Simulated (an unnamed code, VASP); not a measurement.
# The cost of calculations on MgC2

The system is a crystal of composition MgC2. A run at the HSE06 level (6 atoms, 4×4×4 k mesh) took 13 min in VASP, with 1 MPI rank on an Intel Xeon Platinum 8259CL (Cascade Lake).

Cell: 6 atoms, space group P4_2/mnm, edges of 3.920, 3.920 and 4.899 Å, angles of 90°, 12.55 Å³ per atom. Single points with forces and stress, run with VASP 6.6.1. Settings: plane waves to 520 eV with PAW (C, Mg); no spin polarisation.

| Method | k mesh | Gap (eV) | Pressure (GPa) | Largest force (eV/Å) | Wall time | Hardware | Notes |
| --- | --- | --- | --- | --- | --- | --- | --- |
| PBEsol | 6×6×6 | 2.31 | 0.1 | 0.002 | 56 s | 1 MPI rank, Intel Xeon Platinum 8259CL (Cascade Lake) | also fields on a grid |
| r²SCAN | 6×6×6 | 2.78 | 0.0 | 0.673 | 4.4 min | 1 MPI rank, Intel Xeon Platinum 8259CL (Cascade Lake) | also fields on a grid |
| HSE06 | 4×4×4 | 3.66 | −0.4 | 0.958 | 13 min | 1 MPI rank, Intel Xeon Platinum 8259CL (Cascade Lake) | PRECFOCK = Fast |
| PBE0 | 4×4×4 | 4.39 | −0.5 | 0.983 | 4.0 min | 1 MPI rank, AMD EPYC 9R45 (Zen 5) | PRECFOCK = Fast |

No ratio to PBEsol is drawn for r²SCAN, HSE06 or PBE0, since the runs differ in hardware or settings. The gap is 0.47 eV wider with r²SCAN than with PBEsol. The times of HSE06 and PBE0 include a first step with PBE, which took 24 s and 9.1 s.

Starting cell: 6 atoms, space group P4_2/mnm, edges of 3.951, 3.951 and 4.987 Å, angles of 90°, 12.97 Å³ per atom. Relaxations of cell and atoms, run with the unnamed code. Settings: a 7×7×6 k mesh; no spin polarisation. Each run used 2 threads of an Arm Neoverse V1.

| Method | Basis | Relaxed volume (Å³/atom) | Gap (eV) |
| --- | --- | --- | --- |
| PBE | PAW, 420 eV | 12.95 | 2.59 |
| r²SCAN | PAW, 500 eV | 12.74 | 2.92 |

Each step of the HSE06 run was launched with `mpirun -np 1 vasp_std > vasp.out`.

Times are wall-clock times, each measured once on a host shared with other jobs, which makes it rough. The unnamed code was a development build of December 2026. Gaps are read on the k mesh, which can miss the band edges. The results hold for the settings shown, and need not be converged.
